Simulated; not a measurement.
# C2H2Si: results and run times by method

C2H2Si (SMILES [C]#C[SiH2-]) has 5 atoms, and is taken here with a charge of −1 and with spin multiplicity 2. A run at the r²SCAN-D4/def2-SVPD level (80 basis functions) finished in 2.4 s, on 1 thread of an Arm Neoverse V2.

Neighbour distances: Si–C 1.81 Å, C–C 1.25 Å, Si–H 1.50 Å. Single points, computed with an electronic-structure code. Settings: unrestricted. Hardware for each run: 1 thread of an Arm Neoverse V2.

| Method | Basis | Energy (hartree) | Wall time | Notes |
| --- | --- | --- | --- | --- |
| r²SCAN-D4 | def2-SVPD (80 functions) | −366.57656 | 2.4 s | no search from other starts |
| HF | STO-3G (21 functions) | −361.22976 | 0.10 s |  |

No ratio is drawn from the two times, since the runs differ in settings.

The r²SCAN-D4/def2-SVPD run was launched with `dft run input.yaml --threads 1 --pin off --max-ram 2610MiB --events-out events.jsonl --progress --plain --runs-dir runs`.

Each time is the wall time of a single run on a shared host, where other jobs can slow it. The program was a development build of December 2026, and later builds may differ in speed. Unless noted, its times include a search for a lower state from other starts. Results belong to these settings; their convergence is not shown here.
